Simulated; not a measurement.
# How long does CCSD(T) take for C4H7GeNSi?

C4H7GeNSi (SMILES N#[C][GeH]1[CH2]C=C[SiH2]1) has 14 atoms, and is taken here as neutral and with spin multiplicity 1. A run at the CCSD(T)/def2-SVP level (155 basis functions) took 41 s, on 4 threads of an Arm Neoverse V1. Every run below took under a minute.

Neighbour distances include: Ge–Si 2.37 Å, Ge–C 1.93 to 1.98 Å, Si–C 1.88 Å, C–N 1.17 Å. Single points, run with an electronic-structure code. Hardware for each run: 4 threads of an Arm Neoverse V1.

| Method | Basis | Energy (hartree) | Correlation energy (hartree) | Wall time | Notes |
| --- | --- | --- | --- | --- | --- |
| MP2 | def2-TZVPP (343 functions) | −2575.56632 | −1.19522 | 12 s | 19 frozen orbitals |
| CCSD(T) | def2-SVP (155 functions) | −2574.85624 | −1.08983 | 41 s | 19 frozen orbitals |

No cost ratio is given, since the runs differ in settings.

Another geometry was used too. Neighbour distances include: Ge–Si 2.35 Å, Ge–C 1.92 to 2.00 Å, Si–C 1.88 Å, C–N 1.15 Å. Single point, computed with an electronic-structure code. Settings: def2-SVP (155 functions); no search from other starts. r²SCAN-D4 took 2.5 s on 4 threads of an Arm Neoverse V1. Result: energy −2577.19094 hartree.

The CCSD(T)/def2-SVP run was launched with `dft run input.yaml --threads 4 --pin off --max-ram 7830MiB --events-out events.jsonl --progress --plain --runs-dir runs`.

Each time is the wall time of a single run on a shared host, where other jobs can slow it. The program was a development build of December 2026, and later builds may differ in speed. Unless noted, its times include a search for a lower state from other starts. Results belong to these settings; their convergence is not shown here.
